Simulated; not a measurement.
# The cost of calculations on C3H8GeOS

C3H8GeOS (SMILES CSC=C[O][GeH3]) has 14 atoms, and is taken here as neutral and with spin multiplicity 1. A run at the r²SCAN-D4/def2-SVP level (146 basis functions) took 2.5 s, on 4 threads of an Arm Neoverse V1. Every run below took under ten seconds.

Neighbour distances include: Ge–O 1.76 Å, C–S 1.75 to 1.82 Å, C–O 1.36 Å, C–C 1.33 Å. Single points, run with an electronic-structure code. Hardware for each run: 4 threads of an Arm Neoverse V1.
- r²SCAN-D4 (def2-SVP, 146 functions; no search from other starts): 2.5 s; energy −2668.84815 hartree
- HF (STO-3G, 55 functions): 0.24 s; energy −2635.63490 hartree

No ratio is drawn from the two times, since the runs differ in settings.

The r²SCAN-D4/def2-SVP run was launched with `dft run input.yaml --threads 4 --pin off --max-ram 7830MiB --events-out events.jsonl --progress --plain --runs-dir runs`.

Times are wall-clock times, each measured once on a host shared with other jobs, which makes it rough. The times of the program are those of a development build of December 2026. Unless noted, its times include a search for a lower state from other starts. The results hold for the settings shown, and need not be converged.
